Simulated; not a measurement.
# C4H8Na: results and run times by method

C4H8Na (SMILES C[C+](C)[CH2][Na]) has 13 atoms, and is taken here with a charge of +1 and with spin multiplicity 1. A run at the r²SCAN-D4/def2-SVP level (111 basis functions) finished in 3.9 s, on 2 threads of an Intel Xeon at 2.5 GHz (Skylake/Cascade Lake).

Neighbour distances: Na–C 2.92 Å, C–C 1.34 to 1.49 Å, C–H 1.08 to 1.09 Å. Single points, computed with an electronic-structure code. Hardware for each run: 2 threads of an Intel Xeon at 2.5 GHz (Skylake/Cascade Lake).

| Method | Basis | Energy (hartree) | Wall time | Notes |
| --- | --- | --- | --- | --- |
| r²SCAN-D4 | def2-SVP (111 functions) | −319.02833 | 3.9 s | no search from other starts |
| HF | STO-3G (37 functions) | −314.04232 | 0.52 s |  |

No ratio is drawn from the two times, since the runs differ in settings.

The r²SCAN-D4/def2-SVP run was launched with `dft run input.yaml --threads 2 --pin off --max-ram 4350MiB --events-out events.jsonl --progress --plain --runs-dir runs`.

Each time is the wall time of a single run on a host shared with other jobs, which makes it rough. The times of the program are those of a development build of December 2026. Unless noted, its times include a search for a lower state from other starts. The results hold for the settings shown, and need not be converged.
